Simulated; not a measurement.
What r²SCAN and CCSD(T) cost for C5H7NOSi

C5H7NOSi (SMILES N[Si]1(C=O)C=CC=C1) has 15 atoms, and is taken here as neutral and with spin multiplicity 1. A run at the CCSD(T)/def2-SVP level (151 basis functions) finished in 82 s, on 2 threads of an Arm Neoverse V2.

Neighbour distances include: Si–N 1.72 Å, Si–C 1.88 to 1.95 Å, C–O 1.22 Å, C–C 1.36 to 1.48 Å. Single points, run with an electronic-structure code. Each run used 2 threads of an Arm Neoverse V2.

Method   Basis                       Energy (hartree)  Correlation energy (hartree)  Wall time  Notes
MP2      def2-TZVPP (357 functions)  −613.11754        −1.34024                      23 s       12 frozen orbitals
CCSD(T)  def2-SVP (151 functions)    −612.48785        −1.18968                      82 s       12 frozen orbitals

No ratio is drawn from the two times, since the runs differ in settings.

Another geometry was used too. Neighbour distances include: Si–N 1.72 Å, Si–C 1.89 to 1.93 Å, C–O 1.21 Å, C–C 1.34 to 1.46 Å. Single point, computed with an electronic-structure code. Settings: def2-SVP (151 functions); no search from other starts. r²SCAN-D4 took 4.5 s on 2 threads of an Arm Neoverse V2. Result: energy −613.63971 hartree, HOMO–LUMO gap 2.96 eV.

The CCSD(T)/def2-SVP run was launched with:
    dft run input.yaml --threads 2 --pin off --max-ram 5220MiB --events-out events.jsonl --progress --plain --runs-dir runs

Each time is the wall time of a single run on a shared host, where other jobs can slow it. The program was a development build of December 2026, and later builds may differ in speed. Unless noted, its times include a search for a lower state from other starts. The results hold for the settings shown, and need not be converged.
